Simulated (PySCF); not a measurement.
# The cost of calculations on Si3BiH9

Si3BiH9 has 13 atoms, and is taken here with a charge of +2 and with spin multiplicity 1. A run at the CAM-B3LYP level (125 basis functions) needed 12 s in PySCF, on 2 threads of an Arm Neoverse V1, building on an earlier run. Every run below took under a minute.

Neighbour distances: Si–Bi 2.80 Å, Si–H 1.49 to 1.50 Å. Single points with forces, computed with PySCF 2.14.0. Settings: Bi def2-SVP with ECP60, Si def2-SVP, H def2-SVP (125 functions); density fitting; started from an earlier run. Each one ran with 2 threads of an Arm Neoverse V1.
- PBE: 8.4 s; energy −1087.06314 hartree, HOMO–LUMO gap 1.53 eV
- M06-L: 15 s; energy −1087.63632 hartree, HOMO–LUMO gap 1.81 eV
- r²SCAN: 14 s; energy −1087.51442 hartree, HOMO–LUMO gap 1.83 eV
- CAM-B3LYP: 12 s; energy −1087.47181 hartree, HOMO–LUMO gap 5.28 eV

No ratio to PBE is drawn for M06-L, r²SCAN or CAM-B3LYP, because of a start from an earlier run.

The CAM-B3LYP run was launched with `OMP_NUM_THREADS=2 python run.py`.

Each time is the wall time of a single run on a host shared with other jobs, which makes it rough. Results belong to these settings; their convergence is not shown here.
